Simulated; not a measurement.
# What r²SCAN and CCSD(T) cost for C3H2F4S

C3H2F4S (SMILES FC1(F)CSC1(F)F) has 10 atoms, and is taken here as neutral and with spin multiplicity 1. A run at the CCSD(T)/def2-SVP level (126 basis functions) took 30 s, on 2 threads of an Intel Xeon at 2.7 GHz. Every run below took under a minute.

Neighbour distances: C–S 1.83 to 1.84 Å, C–F 1.33 to 1.34 Å, C–C 1.53 to 1.55 Å, C–H 1.10 Å. Single points, computed with an electronic-structure code. Each run used 2 threads of an Intel Xeon at 2.7 GHz.

| Method | Basis | Energy (hartree) | Correlation energy (hartree) | Wall time | Notes |
| --- | --- | --- | --- | --- | --- |
| MP2 | def2-TZVPP (287 functions) | −911.89359 | −1.63582 | 11 s | 12 frozen orbitals |
| CCSD(T) | def2-SVP (126 functions) | −910.80587 | −1.32297 | 30 s | 12 frozen orbitals |

No ratio is drawn from the two times, since the runs differ in settings.

Another geometry was used too. Neighbour distances: C–S 1.83 Å, C–F 1.34 to 1.35 Å, C–C 1.53 to 1.55 Å, C–H 1.09 Å. Single point, computed with an electronic-structure code. Settings: def2-SVP (126 functions); no search from other starts. r²SCAN-D4 took 2.1 s on 2 threads of an Intel Xeon at 2.7 GHz. Result: energy −912.28636 hartree.

The CCSD(T)/def2-SVP run was launched with `dft run input.yaml --threads 2 --pin off --max-ram 4350MiB --events-out events.jsonl --progress --plain --runs-dir runs`.

Times are wall-clock times, each measured once on a host shared with other jobs, which makes it rough. The times of the program are those of a development build of December 2026. Unless noted, its times include a search for a lower state from other starts. The results hold for the settings shown, and need not be converged.
